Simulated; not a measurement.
# Lu2RuAg at 2 levels of theory: results, times and hardware

The system is a crystal of composition Lu2RuAg. A relaxation of cell and atoms at the r²SCAN level (4 atoms, 12×12×12 k mesh) took 2.6 min, on 1 thread of an Intel Xeon Platinum 8488C (Sapphire Rapids). Every run below took under five minutes.

Starting cell: 4 atoms, space group Fm-3m, edges of 4.870 Å, angles of 60°, 20.41 Å³ per atom. Relaxations of cell and atoms, run with an electronic-structure code. Settings: a 12×12×12 k mesh; no spin polarisation.

| Method | Basis | Relaxed volume (Å³/atom) | Gap (eV) | Wall time | Hardware |
| --- | --- | --- | --- | --- | --- |
| PBE | PAW, 420 eV | 20.35 | none | 1.7 min | 1 thread, Arm Neoverse V1 |
| r²SCAN | PAW, 500 eV | 19.86 | none | 2.6 min | 1 thread, Intel Xeon Platinum 8488C (Sapphire Rapids) |

No cost ratio is given, since the runs differ in hardware and settings.

The r²SCAN run was launched with `dft run input.yaml --threads 1 --pin off --max-ram 2560MiB --backend cpu --events-out ev --progress --plain --runs-dir out`.

Times are wall-clock times, each measured once on a shared host, where other jobs can slow it. The times of the program are those of a development build of December 2026. Results belong to these settings; their convergence is not shown here.
